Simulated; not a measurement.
Timings for CH6AlB2F: HF and r²SCAN

CH6AlB2F has 11 atoms, and is taken here as neutral and with spin multiplicity 1. A run at the r²SCAN-D4/def2-SVP level (104 basis functions) took 1.7 s, on 2 threads of an Arm Neoverse V2. Every run below took under ten seconds.

Neighbour distances include: Al–F 1.65 Å, Al–C 2.03 Å, Al–B 2.38 Å, B–C 1.54 Å. Single points, computed with an electronic-structure code. Each one ran with 2 threads of an Arm Neoverse V2.

Method     Basis                     Energy (hartree)  Wall time  Notes
r²SCAN-D4  def2-SVP (104 functions)  −433.36991        1.7 s      no search from other starts
HF         STO-3G (35 functions)     −426.73034        0.12 s

No ratio is drawn from the two times, since the runs differ in settings.

The r²SCAN-D4/def2-SVP run was launched with:
    dft run input.yaml --threads 2 --pin off --max-ram 4350MiB --events-out events.jsonl --progress --plain --runs-dir runs

Each time is the wall time of a single run on a host shared with other jobs, which makes it rough. The program was a development build of December 2026, and later builds may differ in speed. Unless noted, its times include a search for a lower state from other starts. Results belong to these settings; their convergence is not shown here.
